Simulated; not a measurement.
# GaAl3N4: results and run times by method

The system is a crystal of composition GaAl3N4. A run at the HSE06 level (16 atoms, 4×4×4 k mesh) needed 2.6 min, on 4 threads of an Intel Xeon at 2.7 GHz.

Cell: 16 atoms, space group Cmc2_1, edges of 5.043, 6.260 and 6.257 Å, angles of 120°, 90° and 90°, 10.69 Å³ per atom. Single points with bands on a path, computed with an electronic-structure code. Settings: no spin polarisation. Hardware for each run: 4 threads of an Intel Xeon at 2.7 GHz.
- PBEsol (plane waves to 420 eV with PAW; 4×4×4 mesh; also forces and stress): 7.7 s; gap 3.49 eV, pressure 0.0 GPa, largest force 0.004 eV/Å
- r²SCAN (plane waves to 500 eV with PAW; 6×4×4 mesh; also forces and stress): 13 s; gap 4.13 eV, pressure −0.9 GPa, largest force 0.075 eV/Å
- HSE06 (plane waves to 420 eV with PAW; 4×4×4 mesh): 2.6 min; gap 4.91 eV

No ratio to PBEsol is drawn for r²SCAN or HSE06, since the runs differ in settings. The gap is 1.42 eV wider with HSE06 than with PBEsol.

The HSE06 run was launched with `dft run input.yaml --threads 4 --pin off --max-ram 10240MiB --backend cpu --events-out ev --progress --plain --runs-dir out`.

Each time is the wall time of a single run on a host shared with other jobs, which makes it rough. The program was a development build of December 2026, and later builds may differ in speed. Gaps are read on the k mesh, which can miss the band edges. The results hold for the settings shown, and need not be converged.
